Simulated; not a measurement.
# What r²SCAN and PBE0 cost for LiSiNH2O

LiSiNH2O has 6 atoms, and is taken here as neutral and with spin multiplicity 3, which need not be its ground state. A run at the PBE0/def2-TZVPD level (155 basis functions) finished in 6.0 s, on 1 thread of an Arm Neoverse V2. Every run below took under ten seconds.

Neighbour distances include: Si–O 1.60 Å, Si–N 1.93 Å, Li–Si 2.50 Å, Li–O 1.76 Å. Single point, computed with an electronic-structure code. Settings: def2-TZVPD (155 functions); unrestricted. PBE0 took 6.0 s on 1 thread of an Arm Neoverse V2. Result: energy −427.98671 hartree.

Another geometry was used too. Neighbour distances include: Si–O 1.55 Å, Si–N 1.84 Å, Li–Si 2.53 Å, Li–O 1.70 Å. Single point, computed with an electronic-structure code. Settings: def2-SVP (65 functions); unrestricted; no search from other starts. r²SCAN-D4 took 2.9 s on 1 thread of an Arm Neoverse V2. Result: energy −427.89914 hartree.

The PBE0/def2-TZVPD run was launched with `dft run input.yaml --threads 1 --pin off --max-ram 2610MiB --events-out events.jsonl --progress --plain --runs-dir runs`.

Times are wall-clock times, each measured once on a shared host, where other jobs can slow it. The program was a development build of December 2026, and later builds may differ in speed. Unless noted, its times include a search for a lower state from other starts. Results belong to these settings; their convergence is not shown here.
